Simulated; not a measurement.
# Timings for CH4OSSiZn: HF and PBE0

CH4OSSiZn (SMILES [SH][Zn][CH]1O[SiH2]1) has 9 atoms, and is taken here as neutral and with spin multiplicity 3, which need not be its ground state. A run at the PBE0/def2-SVP level (115 basis functions) finished in 12 s, on 4 threads of an Arm Neoverse V1.

Neighbour distances include: Zn–S 2.17 Å, Zn–C 1.93 Å, Si–O 1.66 Å, Si–C 1.81 Å. Single points with forces, run with an electronic-structure code. Settings: unrestricted. Hardware for each run: 4 threads of an Arm Neoverse V1.

| Method | Basis | Energy (hartree) | Dipole (D) | Wall time | Notes |
| --- | --- | --- | --- | --- | --- |
| HF | STO-3G (50 functions) | −2549.68726 | 1.65 | 1.4 s | no search from other starts |
| PBE0 | def2-SVP (115 functions) | −2581.43685 | 2.10 | 12 s |  |

No cost ratio is given, since the runs differ in settings. ⟨S²⟩ of the unrestricted determinant reaches 2.99, against 2.00 for a pure spin state.

The PBE0/def2-SVP run was launched with `dft run in.yaml --threads 4 --pin off --events-out ev --progress --plain --max-ram 10444MiB`.

Each time is the wall time of a single run on a host shared with other jobs, which makes it rough. The times of the program are those of a development build of December 2026. Unless noted, its times include a search for a lower state from other starts. Results belong to these settings; their convergence is not shown here.
